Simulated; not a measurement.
# Timings for CH2BF2: HF and r²SCAN

CH2BF2 (SMILES C=BF.[F-]) has 6 atoms, and is taken here with a charge of −1 and with spin multiplicity 1. A run at the r²SCAN-D4/def2-SVPD level (102 basis functions) needed 1.1 s, on 1 thread of an Intel Xeon 6975P-C (Granite Rapids).

Neighbour distances: B–F 1.33 Å, B–C 1.36 Å, C–H 1.07 to 1.14 Å. No bond of normal length joins CH2BF and F, which come within 1.59 Å. Single points, run with an electronic-structure code. Each run used 1 thread of an Intel Xeon 6975P-C (Granite Rapids).
- r²SCAN-D4 (def2-SVPD, 102 functions; no search from other starts): 1.1 s; energy −263.54430 hartree
- HF (STO-3G, 22 functions): 0.08 s; energy −258.64120 hartree

No cost ratio is given, since the runs differ in settings.

The r²SCAN-D4/def2-SVPD run was launched with `dft run input.yaml --threads 1 --pin off --max-ram 2610MiB --events-out events.jsonl --progress --plain --runs-dir runs`.

Each time is the wall time of a single run on a host shared with other jobs, which makes it rough. The times of the program are those of a development build of December 2026. Unless noted, its times include a search for a lower state from other starts. Results belong to these settings; their convergence is not shown here.
